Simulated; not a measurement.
# What r²SCAN and HSE06 cost for HfAl15N16

The system is a supercell of composition HfAl15N16 with a charge of −1 per cell. A run at the HSE06 level (32 atoms, 1×1×1 shifted k mesh) took 7.9 s, on one NVIDIA H100 GPU and 4 threads of an AMD EPYC 7R13 (Zen 3). Every run below took under ten seconds.

Cell: 32 atoms, edges of 6.228, 6.228 and 9.967 Å, angles of 90°, 90° and 120°, 10.46 Å³ per atom. Single points with forces, populations and analysis of states, computed with an electronic-structure code. Settings: a 1×1×1 shifted k mesh; no spin polarisation; symmetry off.
- r²SCAN (plane waves to 500 eV with PAW): 8.6 s on 4 threads of an AMD EPYC 7R13 (Zen 3); gap 0.73 eV, largest force 0.388 eV/Å
- HSE06 (plane waves to 420 eV with PAW): 7.9 s on one NVIDIA H100 GPU and 4 threads of an AMD EPYC 7R13 (Zen 3); gap 1.43 eV, largest force 0.491 eV/Å

No ratio is drawn from the two times, since the runs differ in hardware and settings. At one k point in this cell, the results of HSE06 may be off.

The HSE06 run was launched with `dft run in.yaml --threads 4 --pin off --max-ram 42750MiB --runs-dir r --events-out ev --progress --plain --backend cuda --devices 0, --max-vram 37GiB`.

Times are wall-clock times, each measured once on a shared host, where other jobs can slow it. Other jobs may have used the GPU too. The program was a development build of December 2026, and later builds may differ in speed. Gaps lie between the cell's highest filled and lowest empty level on the k mesh. The 1×1×1 mesh is coarse, and a denser one would cost more. The results hold for the settings shown, and need not be converged.
